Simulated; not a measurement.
Timings for LiSiNH4S: PBE, CCSD(T) and more

LiSiNH4S has 8 atoms, and is taken here as neutral and with spin multiplicity 1. A run at the CCSD(T)/def2-TZVPP level (190 basis functions) took 67 s, on 2 threads of an Intel Xeon Platinum 8259CL (Cascade Lake). Every run below took under five minutes.

Neighbour distances include: N–S 1.66 Å, Si–N 1.82 Å, Li–S 2.48 Å, Li–Si 2.46 Å. Single points, computed with an electronic-structure code. Settings: def2-TZVPP (190 functions). Each run used 2 threads of an Intel Xeon Platinum 8259CL (Cascade Lake).

Method     Energy (hartree)  Correlation energy (hartree)  HOMO–LUMO gap (eV)  Wall time  Notes
PBE-D4     −751.99945        –                             –                   4.2 s
r²SCAN-D4  −752.31471        –                             –                   6.0 s
B3LYP-D4   −752.46527        –                             –                   5.5 s
PBE0-D4    −752.06607        –                             4.38                6.5 s
ωB97M-V    −752.32876        –                             –                   17 s
CCSD(T)    −751.35956        −0.63024                      –                   67 s       11 frozen orbitals

With matching settings and hardware, r²SCAN-D4 took about 1.4 times as long as PBE-D4, ωB97M-V about 4.0 times and CCSD(T) about 16 times.

The CCSD(T) run was launched with:
    dft run in.yaml --threads 2 --pin off --events-out ev --progress --plain --max-ram 4352MiB

Times are wall-clock times, each measured once on a host shared with other jobs, which makes it rough. The times of the program are those of a development build of December 2026. Unless noted, its times include a search for a lower state from other starts. The results hold for the settings shown, and need not be converged.
